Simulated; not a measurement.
# CH4Cl2O2Si at 2 levels of theory: results, times and hardware

CH4Cl2O2Si (SMILES OC(O)(Cl)[SiH2]Cl) has 10 atoms, and is taken here as neutral and with spin multiplicity 3, which need not be its ground state. A run at the B3LYP-D3(BJ)-ATM/def2-mTZVP level (145 basis functions) needed 11 s, on 4 threads of an Arm Neoverse V2.

Neighbour distances include: Si–Cl 2.06 Å, C–Cl 1.82 Å, Si–C 1.91 Å, C–O 1.37 to 1.39 Å. Single points, run with an electronic-structure code. Settings: unrestricted. Hardware for each run: 4 threads of an Arm Neoverse V2.

| Method | Basis | Energy (hartree) | Dipole (D) | Wall time | Notes |
| --- | --- | --- | --- | --- | --- |
| B3LYP-D3(BJ)-ATM | def2-mTZVP (145 functions) | −1400.82057 | – | 11 s |  |
| ωB97X-V | pcseg-2 (248 functions) | −1400.55317 | 1.18 | 78 s | also forces |

No cost ratio is given, since the runs differ in settings.

The B3LYP-D3(BJ)-ATM/def2-mTZVP run was launched with `dft run in.yaml --threads 4 --pin off --events-out ev --progress --plain --max-ram 10444MiB`.

Each time is the wall time of a single run on a host shared with other jobs, which makes it rough. The times of the program are those of a development build of December 2026. Unless noted, its times include a search for a lower state from other starts. Results belong to these settings; their convergence is not shown here.
